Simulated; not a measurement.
# What HF and r²SCAN cost for CH3GaN

CH3GaN (SMILES C=[N][GaH]) has 6 atoms, and is taken here as neutral and with spin multiplicity 2. A run at the r²SCAN-D4/def2-SVP level (75 basis functions) took 5.1 s, on 1 thread of an Arm Neoverse V2.

Neighbour distances: Ga–N 1.97 Å, C–N 1.24 Å, Ga–H 1.79 Å, C–H 1.10 Å. Single points, run with an electronic-structure code. Settings: unrestricted. Hardware for each run: 1 thread of an Arm Neoverse V2.
- r²SCAN-D4 (def2-SVP, 75 functions; no search from other starts): 5.1 s; energy −2019.05159 hartree
- HF (STO-3G, 31 functions): 4.2 s; energy −1993.79315 hartree

No ratio is drawn from the two times, since the runs differ in settings. ⟨S²⟩ of the unrestricted determinant reaches 2.08, against 0.75 for a pure spin state.

The r²SCAN-D4/def2-SVP run was launched with `dft run input.yaml --threads 1 --pin off --max-ram 2610MiB --events-out events.jsonl --progress --plain --runs-dir runs`.

Times are wall-clock times, each measured once on a host shared with other jobs, which makes it rough. The program was a development build of December 2026, and later builds may differ in speed. Unless noted, its times include a search for a lower state from other starts. Results belong to these settings; their convergence is not shown here.
